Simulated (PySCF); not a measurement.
# How long does PBE0 take for Y2N2?

Y2N2 has 4 atoms, and is taken here as neutral and with spin multiplicity 1. A run at the PBE0 level (90 basis functions) needed 3.3 s in PySCF, on 2 threads of an Arm Neoverse V1, building on an earlier run. Every run below took under ten seconds.

Neighbour distances: Y–Y 3.00 Å, Y–N 2.03 Å. Single points with forces, run with PySCF 2.14.0. Settings: Y def2-SVP with ECP28, N def2-SVP (90 functions); density fitting; started from an earlier run. Hardware for each run: 2 threads of an Arm Neoverse V1.

| Method | Energy (hartree) | HOMO–LUMO gap (eV) | Wall time |
| --- | --- | --- | --- |
| PBE | −185.95682 | 1.16 | 3.9 s |
| r²SCAN | −186.02664 | 1.54 | 5.3 s |
| PBE0 | −185.89725 | 2.62 | 3.3 s |
| ωB97X | −185.97839 | 6.07 | 4.6 s |

No ratio to PBE is drawn for r²SCAN, PBE0 or ωB97X, because of a start from an earlier run.

The PBE0 run was launched with `OMP_NUM_THREADS=2 python run.py`.

Each time is the wall time of a single run on a shared host, where other jobs can slow it. Results belong to these settings; their convergence is not shown here.
